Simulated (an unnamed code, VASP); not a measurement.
# CaTa2N4: results and run times by method

The system is a crystal of composition CaTa2N4. A relaxation of cell and atoms at the r²SCAN+rVV10 level (7 atoms, 8×8×8 k mesh) needed 46 s in the unnamed code, on 4 threads of an Arm Neoverse V1.

Starting cell: 7 atoms, space group R-3m, edges of 9.551 Å, angles of 20.9°, 13.85 Å³ per atom. Relaxation of cell and atoms, run with the unnamed code. Further output: fields on a grid. Settings: plane waves to 500 eV with PAW; an 8×8×8 k mesh; no spin polarisation. r²SCAN+rVV10 took 46 s on 4 threads of an Arm Neoverse V1. Result: relaxed volume 13.94 Å³/atom, gap 1.01 eV.

The cell is the same as at the start above. Single point with forces and stress, computed with VASP 6.6.1. Settings: plane waves to 600 eV with PAW (Ca_sv, N, Ta_pv); an 8×8×8 k mesh; no spin polarisation; PBEsol. Result: gap 0.65 eV, pressure 0.8 GPa, largest force 0.231 eV/Å.

The r²SCAN+rVV10 run was launched with `dft run input.yaml --threads 4 --pin off --max-ram 4608MiB --backend cpu --events-out ev --progress --plain --runs-dir out`.

Times are wall-clock times, each measured once on a host shared with other jobs, which makes it rough. The unnamed code was a development build of December 2026, and later builds may differ in speed. Gaps are read on the k mesh, which can miss the band edges. The results hold for the settings shown, and need not be converged.
